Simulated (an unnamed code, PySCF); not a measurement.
# C4H11BO2: results and run times by method

C4H11BO2 has 18 atoms, and is taken here as neutral and with spin multiplicity 1.

Neighbour distances include: C–O 1.41 to 1.42 Å, B–O 1.35 to 1.36 Å, C–C 1.51 Å, C–H 1.10 Å. Single points, computed with the unnamed code. Settings: def2-TZVPP. Each run used 8 threads of an Intel Xeon 6975P-C (Granite Rapids).

| Method | Energy (hartree) | Dipole (D) | Wall time | Notes |
| --- | --- | --- | --- | --- |
| PBE-D4 | −334.14579 | 1.62 | 2.5 s | also forces |
| r²SCAN-D4 | −334.37619 | 1.64 | 4.0 s | also forces |
| B3LYP-D4 | −334.60269 | 1.64 | 3.6 s | also forces |
| PBE0-D4 | −334.18071 | 1.63 | 4.4 s | also forces |
| ωB97M-V | −334.41515 | 1.65 | 7.6 s | also forces |
| PBE-QIDH | −334.12718 | – | 6.2 s |  |
| MP2 | −333.78264 | – | 3.9 s |  |
| CCSD(T) | −333.89140 | – | 7.1 min |  |

With matching settings and hardware, r²SCAN-D4 took about 1.6 times as long as PBE-D4, and ωB97M-V about 3.0 times. No ratio to PBE-D4 is drawn for PBE-QIDH, MP2 or CCSD(T), since the runs differ in settings.

Another geometry was used too. Neighbour distances include: C–O 1.41 to 1.42 Å, B–O 1.34 to 1.36 Å, C–C 1.52 to 1.53 Å, C–H 1.09 to 1.10 Å. NMR calculations with field gradients, computed with PySCF 2.14.0 (with in-house routines). Settings: density fitting. Hardware for each run: 1 thread of an Arm Neoverse V1.

| Method | Basis | Mean C shielding (ppm) | Mean H shielding (ppm) | HOMO–LUMO gap (eV) | Notes |
| --- | --- | --- | --- | --- | --- |
| OLYP | 3-21G (85 functions) | 165.6 | 30.34 | 7.04 |  |
| PBE0 | pcSseg-1 (174 functions) | 144.4 | 29.14 | 9.20 | also fields on a grid |

The CCSD(T)/def2-TZVPP run was launched with `dft run input.yaml --threads 8 --pin off --max-ram 18432MiB --backend cpu --events-out ev --progress --plain --runs-dir out`.

Times are wall-clock times, each measured once on a shared host, where other jobs can slow it. The times of the unnamed code are those of a development build of December 2026. Unless noted, its times include a search for a lower state from other starts. Results belong to these settings; their convergence is not shown here.
